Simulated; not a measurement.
# Timings for C4H4F6O: SVWN5 and r²SCANh

C4H4F6O has 15 atoms, and is taken here with a charge of +1 and with spin multiplicity 2. A run at the r²SCANh-D3(BJ)/def2-SVP level (174 basis functions) finished in 39 s, on 4 threads of an AMD EPYC 7R13 (Zen 3). Every run below took under a minute.

Neighbour distances: C–F 1.34 to 1.35 Å, C–O 1.35 to 1.42 Å, C–C 1.51 to 1.53 Å, C–H 1.09 Å. Single points, run with an electronic-structure code. Hardware for each run: 4 threads of an AMD EPYC 7R13 (Zen 3).

| Method | Basis | Energy (hartree) | Wall time | Notes |
| --- | --- | --- | --- | --- |
| SVWN5 | STO-3G (59 functions) | −811.35664 | 2.3 s | unrestricted |
| r²SCANh-D3(BJ) | def2-SVP (174 functions) | −827.63282 | 39 s | restricted open-shell; also forces |

No ratio is drawn from the two times, since the runs differ in settings.

The r²SCANh-D3(BJ)/def2-SVP run was launched with `dft run in.yaml --threads 4 --pin off --events-out ev --progress --plain --max-ram 66560MiB --backend cpu`.

Times are wall-clock times, each measured once on a host shared with other jobs, which makes it rough. The times of the program are those of a development build of December 2026. Unless noted, its times include a search for a lower state from other starts. The results hold for the settings shown, and need not be converged.
